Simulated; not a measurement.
# How long does PBE0 take for C2H9NSi?

C2H9NSi has 13 atoms, and is taken here with a charge of −1 and with spin multiplicity 2. A run at the PBE0-D4/def2-TZVPD level (235 basis functions) took 8.5 s, on 4 threads of an Arm Neoverse V2, building on an earlier run. Every run below took under a minute.

Neighbour distances include: Si–N 1.75 Å, C–N 1.46 Å, C–C 1.53 Å, Si–H 1.50 to 1.52 Å. Single points, computed with an electronic-structure code. Settings: def2-TZVPD (235 functions); unrestricted; no search from other starts; started from an earlier run. Hardware for each run: 4 threads of an Arm Neoverse V2.

| Method | Energy (hartree) | Wall time |
| --- | --- | --- |
| PBE-D4 | −425.57314 | 6.0 s |
| r²SCAN-D4 | −425.78764 | 11 s |
| PBE0-D4 | −425.61630 | 8.5 s |

No ratio to PBE-D4 is drawn for r²SCAN-D4 or PBE0-D4, because of a start from an earlier run. The highest filled level lies above zero in at least one run, where the extra charge is then held only by the finite basis.

The PBE0-D4 run was launched with `dft run in.yaml --threads 4 --pin off --events-out ev --progress --plain --max-ram 3916MiB`.

Times are wall-clock times, each measured once on a host shared with other jobs, which makes it rough. The program was a development build of December 2026, and later builds may differ in speed. The results hold for the settings shown, and need not be converged.
